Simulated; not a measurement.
# Timings for C7H7OS: r²SCAN, CCSD(T) and more

C7H7OS (SMILES C=COc1cccc[s+]1) has 16 atoms, and is taken here with a charge of +1 and with spin multiplicity 1. A run at the CCSD(T)/def2-SVP level (165 basis functions) finished in 81 s, on 4 threads of an Arm Neoverse V1. Every run below took under five minutes.

Neighbour distances: C–S 1.71 to 1.74 Å, C–O 1.31 to 1.40 Å, C–C 1.33 to 1.42 Å, C–H 1.09 to 1.10 Å. Single points, computed with an electronic-structure code. Hardware for each run: 4 threads of an Arm Neoverse V1.

| Method | Basis | Energy (hartree) | Correlation energy (hartree) | Wall time | Notes |
| --- | --- | --- | --- | --- | --- |
| MP2 | def2-TZVPP (388 functions) | −742.88777 | −1.48934 | 19 s | 13 frozen orbitals |
| CCSD(T) | def2-SVP (165 functions) | −742.19350 | −1.32665 | 81 s | 13 frozen orbitals |

No cost ratio is given, since the runs differ in settings.

Another geometry was used too. Neighbour distances: C–S 1.71 to 1.74 Å, C–O 1.30 to 1.38 Å, C–C 1.32 to 1.41 Å, C–H 1.07 to 1.08 Å. Single point, computed with an electronic-structure code. Settings: def2-SVP (165 functions); no search from other starts. r²SCAN-D4 took 2.9 s on 4 threads of an Arm Neoverse V1. Result: energy −743.46994 hartree.

The CCSD(T)/def2-SVP run was launched with `dft run input.yaml --threads 4 --pin off --max-ram 7830MiB --events-out events.jsonl --progress --plain --runs-dir runs`.

Times are wall-clock times, each measured once on a shared host, where other jobs can slow it. The times of the program are those of a development build of December 2026. Unless noted, its times include a search for a lower state from other starts. Results belong to these settings; their convergence is not shown here.
